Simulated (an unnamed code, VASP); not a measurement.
# What PBE and HSE06 cost for NaSi15C15

The system is a supercell of composition NaSi15C15 with a charge of −1 per cell. A run at the HSE06 level (31 atoms, 1×1×1 shifted k mesh) finished in 3.8 min in VASP, with 1 MPI rank on an Intel Xeon Platinum 8488C (Sapphire Rapids).

Cell: 31 atoms, edges of 6.188, 6.188 and 10.129 Å, angles of 90°, 90° and 120°, 10.83 Å³ per atom. Single points with forces and stress, run with VASP 6.6.1. Settings: no spin polarisation.
- PBE (plane waves to 520 eV with PAW (C, Na_pv, Si); 1×1×1 mesh): 38 s with 1 MPI rank on an Intel Xeon Platinum 8481C (Sapphire Rapids); largest force 2.466 eV/Å
- r²SCAN (plane waves to 580 eV with PAW (C, Na_pv, Si); 1×1×1 shifted mesh; symmetry off; also fields on a grid): 3.9 min with 1 MPI rank on an Intel Xeon Platinum 8488C (Sapphire Rapids); largest force 0.204 eV/Å
- HSE06 (plane waves to 520 eV with PAW (C, Na_pv, Si); 1×1×1 shifted mesh; PRECFOCK = Fast; symmetry off): 3.8 min with 1 MPI rank on an Intel Xeon Platinum 8488C (Sapphire Rapids); largest force 0.242 eV/Å

No ratio to PBE is drawn for r²SCAN or HSE06, since the runs differ in hardware and settings. The times of r²SCAN and HSE06 include a first step with PBE, which took 59 s and 74 s.

The cell is the same as above. Single points with forces, run with the unnamed code. Settings: a 1×1×1 shifted k mesh; no spin polarisation. Hardware for each run: one NVIDIA H100 GPU and 2 threads of an AMD EPYC 7R13 (Zen 3).
- LDA (plane waves to 420 eV with PAW (an earlier set)): gap 1.52 eV, largest force 0.183 eV/Å
- r²SCAN (plane waves to 500 eV with PAW (an earlier set)): gap 1.77 eV, largest force 0.189 eV/Å

Each step of the HSE06 run was launched with `mpirun -np 1 vasp_std > vasp.out`.

Each time is the wall time of a single run on a host shared with other jobs, which makes it rough. Gaps lie between the cell's highest filled and lowest empty level on the k mesh. The 1×1×1 mesh is coarse, and a denser one would cost more. The results hold for the settings shown, and need not be converged.
